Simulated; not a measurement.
# BH3Se2 at 2 levels of theory: results, times and hardware

BH3Se2 (SMILES B[Se][SeH]) has 6 atoms, and is taken here as neutral and with spin multiplicity 1. A geometry optimisation at the PBE0-D4/def2-SVPD level (126 basis functions) needed 28 s, on 2 threads of an Intel Xeon Platinum 8488C (Sapphire Rapids). Every run below took under a minute.

Neighbour distances at the start: Se–Se 2.37 Å, B–Se 1.96 Å, Se–H 1.57 Å, B–H 1.18 Å. Geometry optimisations, run with an electronic-structure code.

| Method | Basis | Energy (hartree) | Dipole (D) | Wall time | Hardware |
| --- | --- | --- | --- | --- | --- |
| PBE-D4 | def2-SVP (93 functions) | −4828.40043 | 2.20 | 12 s | 2 threads, Arm Neoverse V2 |
| PBE0-D4 | def2-SVPD (126 functions) | −4828.56746 | 2.05 | 28 s | 2 threads, Intel Xeon Platinum 8488C (Sapphire Rapids) |

No ratio is drawn from the two times, since the runs differ in hardware and settings.

The PBE0-D4/def2-SVPD run was launched with `dft run input.yaml --threads 2 --pin off --max-ram 3072MiB --backend cpu --events-out ev --progress --plain --runs-dir out`.

Times are wall-clock times, each measured once on a host shared with other jobs, which makes it rough. The program was a development build of December 2026, and later builds may differ in speed. Unless noted, its times include a search for a lower state from other starts. The results hold for the settings shown, and need not be converged.
